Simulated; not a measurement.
# Sn2Te at 3 levels of theory: results, times and hardware

Sn2Te has 3 atoms, and is taken here with a charge of +1 and with spin multiplicity 2. A run at the PBE0-D4/def2-TZVP level (150 basis functions) took 3.9 s, on 4 threads of an Arm Neoverse V2, building on an earlier run. Every run below took under ten seconds.

Neighbour distances: Sn–Te 2.77 Å, Sn–Sn 2.94 Å. Single points, run with an electronic-structure code. Settings: def2-TZVP (150 functions); unrestricted; no search from other starts; core potential; started from an earlier run. Each run used 4 threads of an Arm Neoverse V2.

| Method | Energy (hartree) | Wall time |
| --- | --- | --- |
| PBE-D4 | −696.47622 | 2.3 s |
| r²SCAN-D4 | −696.73611 | 5.5 s |
| PBE0-D4 | −696.49879 | 3.9 s |

No ratio to PBE-D4 is drawn for r²SCAN-D4 or PBE0-D4, because of a start from an earlier run.

The PBE0-D4 run was launched with `dft run in.yaml --threads 4 --pin off --events-out ev --progress --plain --max-ram 3916MiB`.

Times are wall-clock times, each measured once on a shared host, where other jobs can slow it. The times of the program are those of a development build of December 2026. The results hold for the settings shown, and need not be converged.
